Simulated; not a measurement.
Timings for CH5ClGaNO: PBE, CCSD(T) and more

CH5ClGaNO (SMILES C[O][Ga]([NH2])[Cl]) has 10 atoms, and is taken here as neutral and with spin multiplicity 1. A run at the CCSD(T)/def2-TZVPP level (253 basis functions) finished in 4.0 min, on 4 threads of an Arm Neoverse V2.

Neighbour distances include: Ga–Cl 2.12 Å, Ga–O 1.77 Å, Ga–N 1.80 Å, C–O 1.41 Å. Single points, run with an electronic-structure code. Hardware for each run: 4 threads of an Arm Neoverse V2.

Method      Basis                       Energy (hartree)  Correlation energy (hartree)  HOMO–LUMO gap (eV)  Dipole (D)  Wall time  Notes
BLYP-D4     def2-TZVPP (253 functions)  −2556.35731       –                             4.59                –           2.3 s
revPBE-D4   def2-TZVPP (253 functions)  −2556.06570       –                             4.74                –           2.2 s
B97M-V      def2-TZVPP (253 functions)  −2555.80568       –                             5.21                –           11 s
r²SCAN-D4   def2-TZVPP (253 functions)  −2556.19909       –                             5.35                3.28        5.5 s      also forces
HSE06-D4    def2-TZVPP (253 functions)  −2555.71992       –                             6.32                –           3.9 s
PBE0-D4     def2-TZVPP (253 functions)  −2555.73696       –                             7.10                –           3.6 s
r²SCAN0-D4  def2-TZVPP (253 functions)  −2556.14724       –                             7.55                –           6.5 s
PBE-QIDH    def2-TZVPP (253 functions)  −2555.29251       –                             –                   –           6.0 s      17 frozen orbitals
MP2         def2-QZVPP (480 functions)  −2554.44093       −1.34981                      –                   –           25 s       17 frozen orbitals
RPA@PBE     def2-TZVPP (253 functions)  −2554.58747       −1.63474                      –                   –           7.0 s      17 frozen orbitals
CCSD(T)     def2-TZVPP (253 functions)  −2554.13774       −1.10828                      –                   –           4.0 min    17 frozen orbitals

On like hardware and at like settings, PBE-QIDH/def2-TZVPP took about 2.7 times as long as BLYP-D4/def2-TZVPP, RPA@PBE/def2-TZVPP about 3.1 times and CCSD(T)/def2-TZVPP about 110 times. No ratio to BLYP-D4/def2-TZVPP is drawn for r²SCAN-D4/def2-TZVPP or MP2/def2-QZVPP, since the runs differ in settings.

Another geometry was used too. Neighbour distances include: Ga–Cl 2.14 Å, Ga–O 1.77 Å, Ga–N 1.80 Å, C–O 1.41 Å. Single points, computed with an electronic-structure code.

Method   Basis                       Energy (hartree)  Correlation energy (hartree)  HOMO–LUMO gap (eV)  Dipole (D)  Wall time  Hardware                                            Notes
PBE-D4   def2-TZVPP (253 functions)  −2555.65483       –                             4.63                1.46        4.8 s      2 threads, AMD EPYC 7R13 (Zen 3)                    also forces
MP2      def2-QZVPP (480 functions)  −2554.44356       −1.35039                      –                   –           9.0 s      1 × NVIDIA H100 + 2 threads, AMD EPYC 7R13 (Zen 3)  17 frozen orbitals
CCSD(T)  def2-TZVPP (253 functions)  −2554.14018       −1.10864                      –                   –           9.0 s      1 × NVIDIA H100 + 2 threads, AMD EPYC 7R13 (Zen 3)  17 frozen orbitals

No ratio to PBE-D4/def2-TZVPP is drawn for MP2/def2-QZVPP or CCSD(T)/def2-TZVPP, since the runs differ in hardware and settings.

Neighbour distances at the start include: Ga–Cl 2.09 Å, Ga–O 1.76 Å, Ga–N 1.84 Å, C–O 1.41 Å. Geometry optimisation, run with an electronic-structure code. Settings: def2-TZVP (208 functions). PBE0-D4 took 33 s on one NVIDIA H100 GPU and 2 threads of an AMD EPYC 7R13 (Zen 3). Result: energy −2555.73673 hartree, dipole 1.44 D.

The CCSD(T)/def2-TZVPP (CPU) run was launched with:
    dft run in.yaml --threads 4 --pin off --events-out ev --progress --plain --max-ram 10444MiB

Each time is the wall time of a single run on a shared host, where other jobs can slow it. Other jobs may have used the GPU too. The program was a development build of December 2026, and later builds may differ in speed. Unless noted, its times include a search for a lower state from other starts. Results belong to these settings; their convergence is not shown here.
